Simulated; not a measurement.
InHS2Br2: results and run times by method

InHS2Br2 (SMILES S[S][In]([Br])[Br]) has 6 atoms, and is taken here as neutral and with spin multiplicity 1. A run at the CCSD(T)/def2-TZVPP level (244 basis functions) took 15 s, on one NVIDIA H100 GPU and 2 threads of an AMD EPYC 7R13 (Zen 3). Every run below took under a minute.

Neighbour distances: In–Br 2.45 Å, In–S 2.39 Å, S–S 2.06 Å, S–H 1.35 Å. Single points, run with an electronic-structure code. Settings: core potential.

Method     Basis                       Energy (hartree)  Correlation energy (hartree)  HOMO–LUMO gap (eV)  Dipole (D)  Wall time  Hardware                                            Notes
LDA        def2-TZVPP (244 functions)  −6125.44663       –                             2.78                –           2.8 s      2 threads, AMD EPYC 7R13 (Zen 3)
revPBE-D4  def2-TZVPP (244 functions)  −6135.09090       –                             2.95                –           4.9 s      2 threads, AMD EPYC 7R13 (Zen 3)
B97M-V     def2-TZVPP (244 functions)  −6134.48410       –                             3.35                –           18 s       2 threads, AMD EPYC 7R13 (Zen 3)
r²SCAN-D4  def2-TZVPP (244 functions)  −6135.60375       –                             3.28                1.72        12 s       2 threads, AMD EPYC 7R13 (Zen 3)                    also forces
BHLYP-D4   def2-TZVPP (244 functions)  −6135.52485       –                             6.58                –           13 s       2 threads, AMD EPYC 7R13 (Zen 3)
HSE06-D4   def2-TZVPP (244 functions)  −6134.74255       –                             4.01                –           13 s       2 threads, AMD EPYC 7R13 (Zen 3)
PBE0-D4    def2-TZVPP (244 functions)  −6134.74914       –                             4.76                –           11 s       2 threads, AMD EPYC 7R13 (Zen 3)
B2PLYP     def2-TZVPP (244 functions)  −6134.37684       –                             –                   –           16 s       2 threads, AMD EPYC 7R13 (Zen 3)                    32 frozen orbitals
MP2        def2-QZVPP (430 functions)  −6132.01778       −2.02200                      –                   –           9.0 s      1 × NVIDIA H100 + 2 threads, AMD EPYC 7R13 (Zen 3)  32 frozen orbitals
RPA@PBE    def2-TZVPP (244 functions)  −6131.54988       −1.76229                      –                   –           12 s       2 threads, AMD EPYC 7R13 (Zen 3)                    32 frozen orbitals
CCSD(T)    def2-TZVPP (244 functions)  −6131.11399       −1.24042                      –                   –           15 s       1 × NVIDIA H100 + 2 threads, AMD EPYC 7R13 (Zen 3)  32 frozen orbitals

On like hardware and at like settings, PBE0-D4/def2-TZVPP took about 4.0 times as long as LDA/def2-TZVPP, B2PLYP/def2-TZVPP about 5.6 times and RPA@PBE/def2-TZVPP about 4.4 times. No ratio to LDA/def2-TZVPP is drawn for r²SCAN-D4/def2-TZVPP, MP2/def2-QZVPP or CCSD(T)/def2-TZVPP, since the runs differ in hardware or settings.

The CCSD(T)/def2-TZVPP run was launched with:
    dft run in.yaml --threads 2 --pin off --events-out ev --progress --plain --max-ram 32768MiB --backend cuda --devices 0, --max-vram 18GiB

Times are wall-clock times, each measured once on a shared host, where other jobs can slow it. Other jobs may have used the GPU too. The program was a development build of December 2026, and later builds may differ in speed. Unless noted, its times include a search for a lower state from other starts. The results hold for the settings shown, and need not be converged.
